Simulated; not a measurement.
# HfSi2 at 4 levels of theory: results, times and hardware

HfSi2 has 3 atoms, and is taken here with a charge of +1 and with spin multiplicity 2. A run at the CCSD(T)/def2-TZVPP level (140 basis functions) finished in 14 s, on 4 threads of an Arm Neoverse V2, building on an earlier run. Every run below took under a minute.

Neighbour distances: Hf–Si 2.47 Å, Si–Si 2.40 Å. Single points, run with an electronic-structure code. Settings: unrestricted; core potential. Each one ran with 4 threads of an Arm Neoverse V2.
- PBE-D4 (def2-TZVP, 114 functions; no search from other starts; started from an earlier run): 1.6 s; energy −626.37426 hartree
- r²SCAN-D4 (def2-TZVP, 114 functions; no search from other starts; started from an earlier run): 9.0 s; energy −626.59231 hartree
- PBE0-D4 (def2-TZVP, 114 functions): 4.4 s; energy −626.37514 hartree
- CCSD(T) (def2-TZVPP, 140 functions; 10 frozen orbitals; no search from other starts; started from an earlier run): 14 s; energy −625.51370 hartree, correlation energy −0.54109 hartree

No ratio to PBE-D4/def2-TZVP is drawn for r²SCAN-D4/def2-TZVP, PBE0-D4/def2-TZVP or CCSD(T)/def2-TZVPP, because of different settings or a start from an earlier run. ⟨S²⟩ of the unrestricted determinant reaches 1.61, against 0.75 for a pure spin state. The T1 diagnostic reaches 0.094, so coupled cluster is less dependable here than usual.

The CCSD(T)/def2-TZVPP run was launched with `dft run in.yaml --threads 4 --pin off --events-out ev --progress --plain --max-ram 3916MiB`.

Times are wall-clock times, each measured once on a host shared with other jobs, which makes it rough. The times of the program are those of a development build of December 2026. Unless noted, its times include a search for a lower state from other starts. The results hold for the settings shown, and need not be converged.
